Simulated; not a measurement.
# B2GeSiH8: results and run times by method

B2GeSiH8 (SMILES B[SiH](B)[GeH3]) has 12 atoms, and is taken here as neutral and with spin multiplicity 1. A run at the CCSD(T)/def2-SVP level (118 basis functions) finished in 27 s, on 2 threads of an AMD EPYC (Zen 3). Every run below took under a minute.

Neighbour distances include: Ge–Si 2.43 Å, B–Si 1.98 Å, Ge–H 1.53 to 1.54 Å, Si–H 1.50 Å. Single points, computed with an electronic-structure code. Each run used 2 threads of an AMD EPYC (Zen 3).
- MP2 (def2-TZVPP, 264 functions; 16 frozen orbitals): 19 s; energy −2418.87310 hartree, correlation energy −0.59474 hartree
- CCSD(T) (def2-SVP, 118 functions; 16 frozen orbitals): 27 s; energy −2418.44143 hartree, correlation energy −0.58406 hartree

No cost ratio is given, since the runs differ in settings.

Another geometry was used too. Neighbour distances include: Ge–Si 2.40 Å, B–Si 1.95 Å, Ge–H 1.51 Å, Si–H 1.49 Å. Single point, computed with an electronic-structure code. Settings: def2-SVP (118 functions); no search from other starts. r²SCAN-D4 took 4.8 s on 2 threads of an AMD EPYC (Zen 3). Result: energy −2420.45127 hartree, HOMO–LUMO gap 4.04 eV.

The CCSD(T)/def2-SVP run was launched with `dft run input.yaml --threads 2 --pin off --max-ram 5220MiB --events-out events.jsonl --progress --plain --runs-dir runs`.

Each time is the wall time of a single run on a host shared with other jobs, which makes it rough. The times of the program are those of a development build of December 2026. Unless noted, its times include a search for a lower state from other starts. The results hold for the settings shown, and need not be converged.
